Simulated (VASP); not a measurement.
K: results and run times by method

The system is a periodic cell of composition K. A run at the r²SCAN level (4 atoms, 3×3×5 shifted k mesh) needed 5.9 min in VASP, with 1 MPI rank on an Intel Xeon (Emerald Rapids). Every run below took under ten minutes.

Cell: 4 atoms, space group P1, edges of 6.546, 6.546 and 3.779 Å, angles of 90°, 90° and 70.5°, 38.17 Å³ per atom. Single points with forces and stress, computed with VASP 6.6.1. Settings: a 3×3×5 shifted k mesh; no spin polarisation.

Method  Basis               Gap (eV)  Pressure (GPa)  Largest force (eV/Å)  Wall time  Hardware
LDA     PAW (K_sv), 500 eV  none      6.3             0.527                 43 s       1 MPI rank, Intel Xeon
r²SCAN  PAW (K_sv), 550 eV  none      8.5             0.520                 5.9 min    1 MPI rank, Intel Xeon (Emerald Rapids)

No cost ratio is given, since the runs differ in hardware and settings. The forces show that the atoms are well away from equilibrium. The time of r²SCAN includes a first step with PBE, which took 74 s.

Each step of the r²SCAN run was launched with:
    mpirun -np 1 vasp_std > vasp.out

Times are wall-clock times, each measured once on a shared host, where other jobs can slow it. The results hold for the settings shown, and need not be converged.
